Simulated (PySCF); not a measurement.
# TmH10O5 at 4 levels of theory: results, times and hardware

TmH10O5 has 16 atoms, and is taken here with a charge of +3 and with spin multiplicity 1. A run at the PBE0 level (153 basis functions) needed 9.1 s in PySCF, on 4 threads of an Arm Neoverse V2, building on an earlier run. Every run below took under a minute.

Neighbour distances: Tm–O 2.26 to 2.29 Å, O–H 0.99 Å. Single points with forces, computed with PySCF 2.14.0. Settings: Tm lcecp-1-SVP with ECP58, O def2-SVP, H def2-SVP (153 functions); density fitting; 12 f electrons in the core, outside the multiplicity; started from an earlier run. Each one ran with 4 threads of an Arm Neoverse V2.

| Method | Energy (hartree) | HOMO–LUMO gap (eV) | Wall time |
| --- | --- | --- | --- |
| BP86 | −419.85098 | 6.91 | 7.5 s |
| TPSS | −419.81948 | 7.26 | 15 s |
| PBE0 | −419.38790 | 9.83 | 9.1 s |
| ωB97X | −419.72019 | 14.71 | 12 s |

No ratio to BP86 is drawn for TPSS, PBE0 or ωB97X, because of a start from an earlier run.

The PBE0 run was launched with `OMP_NUM_THREADS=4 python run.py`.

Each time is the wall time of a single run on a shared host, where other jobs can slow it. The results hold for the settings shown, and need not be converged.
